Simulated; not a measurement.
# Ti4Al2 at 5 levels of theory: results, times and hardware

Ti4Al2 has 6 atoms, and is taken here as neutral and with spin multiplicity 3, which need not be its ground state. A run at the MP2/def2-TZVP level (254 basis functions) finished in 2.3 min, on 4 threads of an Arm Neoverse V2, building on an earlier run. Every run below took under five minutes.

Neighbour distances: Ti–Ti 2.16 to 3.78 Å, Ti–Al 2.56 to 2.98 Å. Single points, run with an electronic-structure code. Settings: def2-TZVP (254 functions); unrestricted; no search from other starts; started from an earlier run. Hardware for each run: 4 threads of an Arm Neoverse V2.

| Method | Energy (hartree) | Correlation energy (hartree) | Wall time | Notes |
| --- | --- | --- | --- | --- |
| PBE-D4 | −3881.51241 | – | 18 s |  |
| r²SCAN-D4 | −3882.42686 | – | 49 s |  |
| LC-ωPBE | −3881.52132 | – | 91 s |  |
| PBE0-D4 | −3881.51810 | – | 66 s |  |
| MP2 | −3878.57836 | −1.32894 | 2.3 min | 30 frozen orbitals |

No ratio to PBE-D4 is drawn for the higher levels, because of a start from an earlier run. ⟨S²⟩ of the unrestricted determinant reaches 8.33, against 2.00 for a pure spin state.

The MP2 run was launched with `dft run in.yaml --threads 4 --pin off --events-out ev --progress --plain --max-ram 4787MiB`.

Each time is the wall time of a single run on a host shared with other jobs, which makes it rough. The program was a development build of December 2026, and later builds may differ in speed. Results belong to these settings; their convergence is not shown here.
